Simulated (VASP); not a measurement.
# Sn: results and run times by method

The system is a crystal of composition Sn. A run at the r²SCAN level (4 atoms, 4×4×4 k mesh) took 4.3 min in VASP, with 1 MPI rank on an Intel Xeon Platinum 8488C (Sapphire Rapids). Every run below took under five minutes.

Cell: 4 atoms, space group Cmce, edges of 5.515, 5.515 and 5.612 Å, angles of 90°, 90° and 118.9°, 37.35 Å³ per atom. Single points with forces and stress, run with VASP 6.6.1. Settings: plane waves to 520 eV with PAW (Sn_d); a 4×4×4 k mesh; no spin polarisation. Each run used 1 MPI rank on an Intel Xeon Platinum 8488C (Sapphire Rapids).

| Method | Gap (eV) | Pressure (GPa) | Largest force (eV/Å) | Wall time | Notes |
| --- | --- | --- | --- | --- | --- |
| PBEsol | none | −5.4 | 0.636 | 90 s | also fields on a grid |
| r²SCAN | none | −4.9 | 0.671 | 4.3 min |  |

No ratio is drawn from the two times, since the runs differ in settings. The forces show that the atoms are well away from equilibrium. The time of r²SCAN includes a first step with PBE, which took 67 s.

Each step of the r²SCAN run was launched with `mpirun -np 1 vasp_std > vasp.out`.

Times are wall-clock times, each measured once on a host shared with other jobs, which makes it rough. Results belong to these settings; their convergence is not shown here.
